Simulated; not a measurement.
# The cost of calculations on Ti12O3

The system is a slab of composition Ti12O3. A run at the r²SCAN level (15 atoms, 6×6×1 k mesh) took 5.0 min, on 4 threads of an Arm Neoverse V2.

Cell: 15 atoms, edges of 5.742, 5.742 and 24.894 Å, angles of 90°, 90° and 120°. Single points with forces, run with an electronic-structure code. Settings: a 6×6×1 k mesh; no spin polarisation.
- PBE (plane waves to 420 eV with PAW; also fields on a grid): 64 s on 4 threads of an Arm Neoverse V1; no gap, largest force 5.960 eV/Å
- r²SCAN (plane waves to 500 eV with PAW; also DOS): 5.0 min on 4 threads of an Arm Neoverse V2; no gap, largest force 5.932 eV/Å

No cost ratio is given, since the runs differ in hardware and settings. The forces show that the atoms are well away from equilibrium.

The r²SCAN run was launched with `dft run input.yaml --threads 4 --pin off --max-ram 11264MiB --backend cpu --events-out ev --progress --plain --runs-dir out`.

Each time is the wall time of a single run on a shared host, where other jobs can slow it. The program was a development build of December 2026, and later builds may differ in speed. Results belong to these settings; their convergence is not shown here.
